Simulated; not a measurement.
# Timings for CH7GeOSi: HF and r²SCAN

CH7GeOSi has 11 atoms, and is taken here with a charge of +1 and with spin multiplicity 1. A run at the r²SCAN-D4/def2-SVP level (113 basis functions) needed 2.4 s, on 2 threads of an Intel Xeon Platinum 8259CL (Cascade Lake). Every run below took under ten seconds.

Neighbour distances include: Ge–O 2.12 Å, Ge–C 1.99 Å, Si–O 1.76 Å, Si–H 1.45 to 1.46 Å. Single points, run with an electronic-structure code. Each one ran with 2 threads of an Intel Xeon Platinum 8259CL (Cascade Lake).

| Method | Basis | Energy (hartree) | HOMO–LUMO gap (eV) | Wall time | Notes |
| --- | --- | --- | --- | --- | --- |
| r²SCAN-D4 | def2-SVP (113 functions) | −2483.25559 | 3.06 | 2.4 s | no search from other starts |
| HF | STO-3G (44 functions) | −2452.54934 | – | 0.36 s |  |

No ratio is drawn from the two times, since the runs differ in settings.

The r²SCAN-D4/def2-SVP run was launched with `dft run input.yaml --threads 2 --pin off --max-ram 4350MiB --events-out events.jsonl --progress --plain --runs-dir runs`.

Times are wall-clock times, each measured once on a shared host, where other jobs can slow it. The times of the program are those of a development build of December 2026. Unless noted, its times include a search for a lower state from other starts. The results hold for the settings shown, and need not be converged.
